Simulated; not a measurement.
# Timings for C16H30CoN2O4: PBE, B3LYP and more

C16H30CoN2O4 has 53 atoms, and is taken here with a charge of +1 and with spin multiplicity 5, which need not be its ground state. A run at the B3LYP-D4/def2-TZVP level (907 basis functions) finished in 33 s, on one NVIDIA H100 GPU and 2 threads of an AMD EPYC 7R13 (Zen 3), building on an earlier run. Every run below took under a minute.

Neighbour distances include: Co–O 2.03 to 2.04 Å, Co–N 2.24 Å, C–O 1.28 Å, C–N 1.47 Å. Single points, run with an electronic-structure code. Settings: def2-TZVP (907 functions); unrestricted; no search from other starts; density fitting. Hardware for each run: one NVIDIA H100 GPU and 2 threads of an AMD EPYC 7R13 (Zen 3).
- PBE-D4 (started from an earlier run): 14 s; energy −2419.77462 hartree
- r²SCAN-D4 (started from an earlier run): 35 s; energy −2420.67967 hartree
- HF (started from an earlier run): 17 s; energy −2413.38134 hartree
- B3LYP-D4 (started from an earlier run): 33 s; energy −2421.37511 hartree
- PBE0-D4: 21 s; energy −2419.82965 hartree
- r²SCANh-D4 (started from an earlier run): 58 s; energy −2420.59777 hartree

No ratio to PBE-D4 is drawn for the higher levels, because of different settings or a start from an earlier run.

The B3LYP-D4 run was launched with `dft run in.yaml --threads 2 --pin off --events-out ev --progress --plain --max-ram 32768MiB --backend cuda --devices 0, --max-vram 18GiB`.

Each time is the wall time of a single run on a shared host, where other jobs can slow it. Other jobs may have used the GPU too. The times of the program are those of a development build of December 2026. The results hold for the settings shown, and need not be converged.
